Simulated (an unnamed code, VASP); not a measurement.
# C18H2 at 2 levels of theory: results, times and hardware

The system is a slab of composition C18H2. A relaxation of the atoms at the r²SCAN-D3(BJ) level (20 atoms, 2×2×1 k mesh) needed 3.3 min in the unnamed code, on 2 threads of an AMD EPYC 7R43 (Zen 3).

Starting cell: 20 atoms, edges of 7.398, 7.398 and 12.000 Å, angles of 90°, 90° and 120°. Relaxation of the atoms, run with VASP 6.6.1. Settings: plane waves to 520 eV with PAW (C, H); a 2×2×1 k mesh; no spin polarisation; PBE-D3(BJ) with 1 MPI rank on a virtual AMD Turin. Result: gap 0.21 eV.

A busy host probably lengthened the run of PBE-D3(BJ).

Another structure of this composition, at the start: 20 atoms, edges of 7.398, 7.398 and 13.000 Å, angles of 90°, 90° and 120°. Relaxation of the atoms, run with the unnamed code. Settings: plane waves to 500 eV with PAW; a 2×2×1 k mesh; no spin polarisation. r²SCAN-D3(BJ) took 3.3 min on 2 threads of an AMD EPYC 7R43 (Zen 3). Result: gap 0.21 eV.

The r²SCAN-D3(BJ) run was launched with `dft run input.yaml --threads 2 --pin off --max-ram 5120MiB --backend cpu --events-out ev --progress --plain --runs-dir out`.

Times are wall-clock times, each measured once on a shared host, where other jobs can slow it. The times of the unnamed code are those of a development build of December 2026. Gaps lie between the cell's highest filled and lowest empty level on the k mesh. The results hold for the settings shown, and need not be converged.
